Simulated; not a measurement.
# How long does HSE06 take for Hf3S6?

The system is a slab of composition Hf3S6. A run at the HSE06 level (9 atoms, 6×6×1 k mesh) needed 2.1 min, on 16 threads of an Intel Xeon at 2.7 GHz.

Cell: 9 atoms, edges of 3.610, 3.610 and 48.954 Å, angles of 90°, 90° and 120°. Single points with bands on a path, run with an electronic-structure code. Settings: no spin polarisation. Each run used 16 threads of an Intel Xeon at 2.7 GHz.

| Method | Basis | k mesh | Gap (eV) | Largest force (eV/Å) | Wall time | Notes |
| --- | --- | --- | --- | --- | --- | --- |
| PBE | PAW, 420 eV | 6×6×1 | 1.08 | 0.080 | 5.3 s | also forces and stress |
| r²SCAN | PAW, 500 eV | 12×12×1 | 1.43 | 0.211 | 17 s | also forces and stress |
| HSE06 | PAW, 420 eV | 6×6×1 | 1.91 | – | 2.1 min |  |

No ratio to PBE is drawn for r²SCAN or HSE06, since the runs differ in settings. From PBE to HSE06 the gap goes from 1.08 to 1.91 eV.

The starting cell is the same as above. Relaxations of the atoms and part of the cell, computed with an electronic-structure code. Settings: a 12×12×1 k mesh; no spin polarisation. Each one ran with 16 threads of an Intel Xeon at 2.7 GHz.

| Method | Basis | Gap (eV) | Wall time |
| --- | --- | --- | --- |
| LDA | PAW, 420 eV | 0.83 | 49 s |
| r²SCAN-D3(BJ) | PAW, 500 eV | 1.55 | 84 s |

No ratio is drawn from the two times, since the runs differ in settings.

The HSE06 run was launched with `dft run input.yaml --threads 16 --pin off --max-ram 32768MiB --backend cpu --events-out ev --progress --plain --runs-dir out`.

Times are wall-clock times, each measured once on a shared host, where other jobs can slow it. The times of the program are those of a development build of December 2026. Gaps lie between the cell's highest filled and lowest empty level on the k mesh. The results hold for the settings shown, and need not be converged.
